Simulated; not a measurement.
# What HF and r²SCAN cost for SOF2

SOF2 has 4 atoms, and is taken here as neutral and with spin multiplicity 1. A run at the r²SCAN-D4/def2-SVP level (60 basis functions) took 0.81 s, on 1 thread of an Intel Xeon 6975P-C (Granite Rapids). Every run below took under ten seconds.

Neighbour distances: S–F 1.61 to 1.74 Å, O–F 1.43 Å. Single points, run with an electronic-structure code. Each one ran with 1 thread of an Intel Xeon 6975P-C (Granite Rapids).
- r²SCAN-D4 (def2-SVP, 60 functions; no search from other starts): 0.81 s; energy −672.30045 hartree
- HF (STO-3G, 24 functions): 0.08 s; energy −662.85181 hartree

No cost ratio is given, since the runs differ in settings.

The r²SCAN-D4/def2-SVP run was launched with `dft run input.yaml --threads 1 --pin off --max-ram 2610MiB --events-out events.jsonl --progress --plain --runs-dir runs`.

Times are wall-clock times, each measured once on a shared host, where other jobs can slow it. The program was a development build of December 2026, and later builds may differ in speed. Unless noted, its times include a search for a lower state from other starts. Results belong to these settings; their convergence is not shown here.
